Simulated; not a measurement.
# The cost of calculations on InN3H6

InN3H6 has 10 atoms, and is taken here with a charge of −1 and with spin multiplicity 2. A run at the PBE0-D4/def2-TZVPD level (221 basis functions) needed 7.0 s, on 4 threads of an Arm Neoverse V2, building on an earlier run. Every run below took under ten seconds.

Neighbour distances: In–N 2.07 Å, N–H 1.03 Å. Single points, run with an electronic-structure code. Settings: def2-TZVPD (221 functions); unrestricted; no search from other starts; core potential; started from an earlier run. Each run used 4 threads of an Arm Neoverse V2.

| Method | Energy (hartree) | Wall time |
| --- | --- | --- |
| PBE-D4 | −357.91426 | 4.8 s |
| r²SCAN-D4 | −358.07978 | 9.5 s |
| PBE0-D4 | −357.91053 | 7.0 s |

No ratio to PBE-D4 is drawn for r²SCAN-D4 or PBE0-D4, because of a start from an earlier run. The highest filled level lies above zero in at least one run, where the extra charge is then held only by the finite basis.

The PBE0-D4 run was launched with `dft run in.yaml --threads 4 --pin off --events-out ev --progress --plain --max-ram 3916MiB`.

Times are wall-clock times, each measured once on a host shared with other jobs, which makes it rough. The times of the program are those of a development build of December 2026. The results hold for the settings shown, and need not be converged.
